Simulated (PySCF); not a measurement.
# How long does B3LYP take for C8H7ClO?

C8H7ClO (SMILES Cc1cccc(Cl)cc1=O) has 17 atoms, and is taken here as neutral and with spin multiplicity 1. A run at the B3LYP/def2-SVP level (179 basis functions) took 26 s in PySCF, on 1 thread of an Arm Neoverse N1. Every run below took under a minute.

Neighbour distances: C–Cl 1.74 Å, C–O 1.23 Å, C–C 1.35 to 1.49 Å, C–H 1.08 to 1.09 Å. NMR calculation with field gradients, computed with PySCF 2.14.0 (with in-house routines). Settings: 6-31G* (158 functions); density fitting. WP04 took 50 s on 1 thread of an Arm Neoverse N1. Result: mean C shielding 61.9 ppm, mean H shielding 27.93 ppm, HOMO–LUMO gap 3.73 eV.

The geometry is the same as above. Single point, computed with PySCF 2.14.0 (with in-house routines). Settings: def2-SVP (179 functions); density fitting. B3LYP took 26 s on 1 thread of an Arm Neoverse N1. Result: energy −844.04211 hartree, HOMO–LUMO gap 4.20 eV, dipole 3.81 D.

Each time is the wall time of a single run on a shared host, where other jobs can slow it. Results belong to these settings; their convergence is not shown here.
